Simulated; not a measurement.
# How long does CCSD(T) take for CH3ISn?

CH3ISn (SMILES [CH3][Sn][I]) has 6 atoms, and is taken here as neutral and with spin multiplicity 3, which need not be its ground state. A run at the CCSD(T)/def2-TZVP level (149 basis functions) took 3.8 min, on 1 thread of an Intel Xeon 6975P-C (Granite Rapids). Every run below took under five minutes.

Neighbour distances: Sn–I 2.73 Å, Sn–C 2.23 Å, C–H 1.10 Å. Single points, run with an electronic-structure code. Settings: unrestricted; core potential. Each run used 1 thread of an Intel Xeon 6975P-C (Granite Rapids).

| Method | Basis | Energy (hartree) | Correlation energy (hartree) | Dipole (D) | Wall time | Notes |
| --- | --- | --- | --- | --- | --- | --- |
| PBE0 | def2-TZVPD (179 functions) | −551.89552 | – | 2.77 | 9.0 s | also forces |
| CCSD(T) | def2-TZVP (149 functions) | −550.60958 | −0.95641 | – | 3.8 min | 9 frozen orbitals |

No cost ratio is given, since the runs differ in settings.

The CCSD(T)/def2-TZVP run was launched with `dft run input.yaml --threads 1 --pin off --max-ram 2610MiB --events-out events.jsonl --progress --plain --runs-dir runs`.

Times are wall-clock times, each measured once on a shared host, where other jobs can slow it. The times of the program are those of a development build of December 2026. Unless noted, its times include a search for a lower state from other starts. Results belong to these settings; their convergence is not shown here.
